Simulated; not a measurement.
# Timings for C11H14Zr: PBE, PBE0 and more

C11H14Zr has 26 atoms, and is taken here as neutral and with spin multiplicity 3, which need not be its ground state. A run at the PBE0-D4/def2-SVP level (255 basis functions) took 41 s, on 4 threads of an Arm Neoverse V2. Every run below took under a minute.

Neighbour distances: Zr–C 2.24 to 2.53 Å, C–C 1.42 to 1.43 Å, Zr–H 1.86 to 2.43 Å, C–H 1.09 to 1.13 Å. Single points, run with an electronic-structure code. Settings: def2-SVP (255 functions); unrestricted; no search from other starts; core potential. Hardware for each run: 4 threads of an Arm Neoverse V2.
- PBE-D4 (started from an earlier run): 17 s; energy −473.72209 hartree
- r²SCAN-D4 (started from an earlier run): 38 s; energy −474.02339 hartree
- PBE0-D4: 41 s; energy −473.74758 hartree

No ratio to PBE-D4 is drawn for r²SCAN-D4 or PBE0-D4, because of different settings or a start from an earlier run.

The PBE0-D4 run was launched with `dft run in.yaml --threads 4 --pin off --events-out ev --progress --plain --max-ram 6963MiB`.

Each time is the wall time of a single run on a shared host, where other jobs can slow it. The times of the program are those of a development build of December 2026. Results belong to these settings; their convergence is not shown here.
